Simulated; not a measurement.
# The cost of calculations on C5H6FPSi

C5H6FPSi (SMILES Fc1cc([SiH3])ccp1) has 14 atoms, and is taken here as neutral and with spin multiplicity 1. A run at the r²SCAN-D4/def2-SVP level (150 basis functions) finished in 6.3 s, on 2 threads of an Intel Xeon at 2.5 GHz (Skylake/Cascade Lake).

Neighbour distances include: C–P 1.73 to 1.74 Å, Si–C 1.89 Å, C–F 1.36 Å, C–C 1.38 to 1.39 Å. Single points, computed with an electronic-structure code. Hardware for each run: 2 threads of an Intel Xeon at 2.5 GHz (Skylake/Cascade Lake).
- r²SCAN-D4 (def2-SVP, 150 functions; no search from other starts): 6.3 s; energy −924.18156 hartree, HOMO–LUMO gap 3.93 eV
- HF (STO-3G, 54 functions): 1.1 s; energy −911.05010 hartree

No ratio is drawn from the two times, since the runs differ in settings.

The r²SCAN-D4/def2-SVP run was launched with `dft run input.yaml --threads 2 --pin off --max-ram 5220MiB --events-out events.jsonl --progress --plain --runs-dir runs`.

Each time is the wall time of a single run on a shared host, where other jobs can slow it. The times of the program are those of a development build of December 2026. Unless noted, its times include a search for a lower state from other starts. Results belong to these settings; their convergence is not shown here.
